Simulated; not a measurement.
# In31CAs32: results and run times by method

The system is a supercell of composition In31CAs32. A run at the HSE06 level (64 atoms, 1×1×1 shifted k mesh) took 2.9 min, on one NVIDIA GB300 GPU and 8 threads of an Arm Neoverse V2. Every run below took under five minutes.

Cell: 64 atoms, edges of 12.175 Å, angles of 90°, 28.20 Å³ per atom. Single point with forces, populations and analysis of states, computed with an electronic-structure code. Settings: plane waves to 420 eV with PAW; a 1×1×1 shifted k mesh; spin-polarised; symmetry off. HSE06 took 2.9 min on one NVIDIA GB300 GPU and 8 threads of an Arm Neoverse V2. Result: largest force 0.102 eV/Å.

At one k point in this cell, the results of HSE06 may be off.

Starting cell: 64 atoms, edges of 12.175 Å, angles of 90°, 28.20 Å³ per atom. Its atoms' positions may differ from those above. Relaxation of the atoms, run with an electronic-structure code. Further output: populations. Settings: plane waves to 420 eV with PAW; a 1×1×1 shifted k mesh; spin-polarised; symmetry off. PBEsol took 23 s on one NVIDIA GB300 GPU and 8 threads of an Arm Neoverse V2. Result: gap 0.10 eV, net moment 0.99 μB.

The HSE06 run was launched with `dft run in.yaml --threads 8 --pin off --max-ram 118750MiB --runs-dir r --events-out ev --progress --plain --backend cuda --devices 0,`.

Times are wall-clock times, each measured once on a host shared with other jobs, which makes it rough. Other jobs may have used the GPU too. The times of the program are those of a development build of December 2026. With spin, its times can include a search for a lower state. Gaps lie between the cell's highest filled and lowest empty level on the k mesh. The results hold for the settings shown, and need not be converged.
